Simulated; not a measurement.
# The cost of calculations on Cs3H4

Cs3H4 has 7 atoms, and is taken here with a charge of −1 and with spin multiplicity 1. A run at the CCSD(T)/def2-TZVPPD level (185 basis functions) took 60 s, on 4 threads of an Arm Neoverse V2, building on an earlier run. Every run below took under five minutes.

Neighbour distances: Cs–Cs 4.28 Å, Cs–H 2.87 to 2.90 Å. Single points, run with an electronic-structure code. Settings: no search from other starts; core potential; started from an earlier run. Each run used 4 threads of an Arm Neoverse V2.

| Method | Basis | Energy (hartree) | Correlation energy (hartree) | HOMO–LUMO gap (eV) | Wall time | Notes |
| --- | --- | --- | --- | --- | --- | --- |
| PBE-D4 | def2-TZVPD (132 functions) | −62.82481 | – | 1.65 | 1.9 s |  |
| r²SCAN-D4 | def2-TZVPD (132 functions) | −62.82800 | – | 2.04 | 3.5 s |  |
| HF | def2-TZVPD (132 functions) | −61.78629 | – | 5.45 | 0.40 s |  |
| PBE0-D4 | def2-TZVPD (132 functions) | −62.80334 | – | 2.77 | 2.0 s |  |
| ωB97M-V | def2-TZVPD (132 functions) | −62.57625 | – | 4.90 | 12 s |  |
| ωB97X-V | def2-TZVPD (132 functions) | −62.77050 | – | 5.40 | 10 s |  |
| PBE-QIDH | def2-TZVPD (132 functions) | −62.59606 | – | – | 7.0 s | no frozen orbitals; also forces |
| MP2 | def2-TZVPD (132 functions) | −62.20010 | −0.41379 | – | 0.65 s | no frozen orbitals |
| RPA@PBE | def2-TZVPD (132 functions) | −62.47769 | −0.71690 | – | 3.4 s | no frozen orbitals |
| CCSD(T) | def2-TZVPPD (185 functions) | −62.41216 | −0.62378 | – | 60 s | no frozen orbitals |

No ratio to PBE-D4/def2-TZVPD is drawn for the higher levels, because of different settings or a start from an earlier run. The highest filled level lies above zero in at least one run, where the extra charge is then held only by the finite basis.

The CCSD(T)/def2-TZVPPD run was launched with `dft run in.yaml --threads 4 --pin off --events-out ev --progress --plain --max-ram 3916MiB`.

Each time is the wall time of a single run on a shared host, where other jobs can slow it. The program was a development build of December 2026, and later builds may differ in speed. Results belong to these settings; their convergence is not shown here.
